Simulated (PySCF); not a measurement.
# The cost of calculations on GeHBr

The system is GeHBr in a periodic box. A run at the G₀W₀@PBE0 level (3 atoms, 1×1×1 k mesh) took 22 s in PySCF, on 2 threads of an Intel Xeon at 2.7 GHz, building on an earlier run. Every run below took under a minute.

Cell: 3 atoms, edges of 11.000, 12.000 and 11.000 Å, angles of 90°. Single points, run with PySCF 2.14.0. Settings: Gaussian basis 6-31g* (all-electron); a 1×1×1 k mesh; no spin polarisation; integrals read from an earlier run. Each run used 2 threads of an Intel Xeon at 2.7 GHz.

| Method | Gap (eV) | Correlation energy (eV/atom) | Wall time | Notes |
| --- | --- | --- | --- | --- |
| RPA@PBE | – | −6.139 | 29 s | 18 frozen bands; time includes a second solve with a finite-size correction |
| G₀W₀@PBE0 | 7.77 | – | 22 s | 18 frozen bands |

No cost ratio is given, because of a start from an earlier run. The 7.77 eV of G₀W₀@PBE0 is a quasiparticle gap; its starting point has 3.97 eV.

The G₀W₀@PBE0 run was launched with `OMP_NUM_THREADS=2 python -u run.py > log`.

Each time is the wall time of a single run on a host shared with other jobs, which makes it rough. Gaps lie between the cell's highest filled and lowest empty level on the k mesh. The results hold for the settings shown, and need not be converged.
